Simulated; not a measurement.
What PBE and PBE0 cost for C2H6SZn

C2H6SZn has 10 atoms, and is taken here with a charge of −1 and with spin multiplicity 2. A run at the PBE0-D4/def2-TZVPD level (225 basis functions) finished in 14 s, on 4 threads of an Arm Neoverse V1, building on an earlier run.

Neighbour distances: Zn–S 2.19 Å, Zn–C 1.94 Å, C–S 1.85 Å, C–H 1.11 Å. Single points, run with an electronic-structure code. Settings: def2-TZVPD (225 functions); unrestricted; no search from other starts; started from an earlier run. Each one ran with 4 threads of an Arm Neoverse V1.

Method     Energy (hartree)  Wall time
PBE-D4     −2256.92290       7.0 s
r²SCAN-D4  −2257.37364       26 s
PBE0-D4    −2256.98138       14 s

No ratio to PBE-D4 is drawn for r²SCAN-D4 or PBE0-D4, because of a start from an earlier run. The highest filled level lies above zero in at least one run, where the extra charge is then held only by the finite basis.

The PBE0-D4 run was launched with:
    dft run in.yaml --threads 4 --pin off --events-out ev --progress --plain --max-ram 3916MiB

Each time is the wall time of a single run on a shared host, where other jobs can slow it. The program was a development build of December 2026, and later builds may differ in speed. The results hold for the settings shown, and need not be converged.
